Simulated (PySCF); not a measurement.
Timings for C4H10O3S: BP86 and PBE0

C4H10O3S (SMILES CC(C)(C)S(=O)(=O)O) has 18 atoms, and is taken here as neutral and with spin multiplicity 1. A TDDFT calculation at the PBE0/def2-SVPD level (256 basis functions) finished in 66 s in PySCF, on 1 thread of an Arm Neoverse V2. Every run below took under five minutes.

Neighbour distances include: S–O 1.43 to 1.63 Å, C–S 1.83 Å, C–C 1.51 to 1.52 Å, O–H 0.96 Å. TDDFT calculations with polarisability, run with PySCF 2.14.0 (with in-house routines). Settings: def2-SVPD (256 functions); density fitting. Each run used 1 thread of an Arm Neoverse V2.

Method  Lowest singlet excitation (eV)  HOMO–LUMO gap (eV)  Wall time  Notes
BP86    6.97                            6.90                34 s       1 singlet and 2 triplets; continuum solvent, benzene
PBE0    7.63                            8.84                66 s       3 singlets and 5 triplets

No cost ratio is given, since the runs differ in settings.

Times are wall-clock times, each measured once on a host shared with other jobs, which makes it rough. Results belong to these settings; their convergence is not shown here.
